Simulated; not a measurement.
# CBr4 at 2 levels of theory: results, times and hardware

CBr4 has 5 atoms, and is taken here with a charge of −1 and with spin multiplicity 2. A run at the PBE0/def2-SVPD level (184 basis functions) took 9.0 s, on 2 threads of an Arm Neoverse V2. Every run below took under a minute.

Neighbour distances: C–Br 1.93 Å. Single point, run with an electronic-structure code. Settings: pc-1 (122 functions); unrestricted. CAM-B3LYP took 17 s on 1 thread of an Intel Xeon Platinum 8488C (Sapphire Rapids). Result: energy −10334.84255 hartree.

Another geometry was used too. Neighbour distances: C–Br 1.94 Å. Single point, computed with an electronic-structure code. Settings: def2-SVPD (184 functions); unrestricted; no search from other starts. PBE0 took 9.0 s on 2 threads of an Arm Neoverse V2. Result: energy −10332.24076 hartree.

The PBE0/def2-SVPD run was launched with `dft run input.yaml --threads 2 --pin off --max-ram 4350MiB --events-out events.jsonl --progress --plain --runs-dir runs`.

Each time is the wall time of a single run on a shared host, where other jobs can slow it. The times of the program are those of a development build of December 2026. Unless noted, its times include a search for a lower state from other starts. The results hold for the settings shown, and need not be converged.
